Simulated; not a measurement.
# InBNH2ClF at 2 levels of theory: results, times and hardware

InBNH2ClF (SMILES [BH][NH].[F][In][Cl]) has 7 atoms, and is taken here as neutral and with spin multiplicity 2. A run at the r²SCAN-D4/def2-SVP level (96 basis functions) finished in 1.6 s, on 2 threads of an Intel Xeon 6975P-C (Granite Rapids).

Neighbour distances include: In–Cl 2.43 Å, In–F 2.10 Å, B–N 1.25 Å, N–H 1.00 Å. No bond of normal length joins BNH2 and InClF, which come within 2.77 Å. Single points, run with an electronic-structure code. Settings: unrestricted. Each run used 2 threads of an Intel Xeon 6975P-C (Granite Rapids).

| Method | Basis | Energy (hartree) | Wall time | Notes |
| --- | --- | --- | --- | --- |
| r²SCAN-D4 | def2-SVP (96 functions) | −830.70676 | 1.6 s | no search from other starts; core potential |
| HF | STO-3G (53 functions) | −6314.80618 | 0.62 s |  |

No ratio is drawn from the two times, since the runs differ in settings.

The r²SCAN-D4/def2-SVP run was launched with `dft run input.yaml --threads 2 --pin off --max-ram 4350MiB --events-out events.jsonl --progress --plain --runs-dir runs`.

Times are wall-clock times, each measured once on a shared host, where other jobs can slow it. The program was a development build of December 2026, and later builds may differ in speed. Unless noted, its times include a search for a lower state from other starts. Results belong to these settings; their convergence is not shown here.
